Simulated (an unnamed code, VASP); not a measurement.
# How long does r²SCAN take for MgLaAg?

The system is a crystal of composition MgLaAg. A run at the r²SCAN level (9 atoms, 4×4×6 k mesh) took 23 min in VASP, with 1 MPI rank on an Intel Xeon (Emerald Rapids).

Starting cell: 9 atoms, space group P-62m, edges of 7.873, 7.873 and 4.383 Å, angles of 90°, 90° and 120°, 26.14 Å³ per atom. Relaxation of cell and atoms, computed with the unnamed code. Settings: plane waves to 420 eV with PAW; a 6×6×8 k mesh; no spin polarisation; PBE. Result: relaxed volume 26.50 Å³/atom, no gap.

Another cell: 9 atoms, space group P-62m, edges of 7.558, 7.558 and 4.622 Å, angles of 90°, 90° and 120°, 25.41 Å³ per atom. Single point with forces and stress, run with VASP 6.6.1. Settings: plane waves to 660 eV with PAW (Ag, La, Mg); a 4×4×6 k mesh; no spin polarisation. r²SCAN took 23 min with 1 MPI rank on an Intel Xeon (Emerald Rapids). Result: no gap, pressure 1.2 GPa, largest force 0.457 eV/Å.

The time of r²SCAN includes a first step with PBE, which took 6.8 min.

Each step of the r²SCAN run was launched with `mpirun -np 1 vasp_std > vasp.out`.

Each time is the wall time of a single run on a shared host, where other jobs can slow it. Results belong to these settings; their convergence is not shown here.
